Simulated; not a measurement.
# The cost of calculations on C5H8F3InN2

C5H8F3InN2 has 19 atoms, and is taken here as neutral and with spin multiplicity 3, which need not be its ground state. A run at the PBE0-D4/def2-TZVP level (408 basis functions) needed 3.6 min, on 4 threads of an Arm Neoverse V2.

Neighbour distances include: In–F 1.99 to 2.01 Å, In–C 2.24 Å, C–N 1.36 to 1.46 Å, C–C 1.38 Å. Single points, computed with an electronic-structure code. Settings: def2-TZVP (408 functions); unrestricted; no search from other starts; core potential. Each run used 4 threads of an Arm Neoverse V2.

| Method | Energy (hartree) | Wall time | Notes |
| --- | --- | --- | --- |
| PBE-D4 | −794.05816 | 47 s | started from an earlier run |
| r²SCAN-D4 | −794.48500 | 94 s | started from an earlier run |
| PBE0-D4 | −794.06893 | 3.6 min |  |

No ratio to PBE-D4 is drawn for r²SCAN-D4 or PBE0-D4, because of different settings or a start from an earlier run.

The PBE0-D4 run was launched with `dft run in.yaml --threads 4 --pin off --events-out ev --progress --plain --max-ram 6963MiB`.

Times are wall-clock times, each measured once on a host shared with other jobs, which makes it rough. The program was a development build of December 2026, and later builds may differ in speed. Results belong to these settings; their convergence is not shown here.
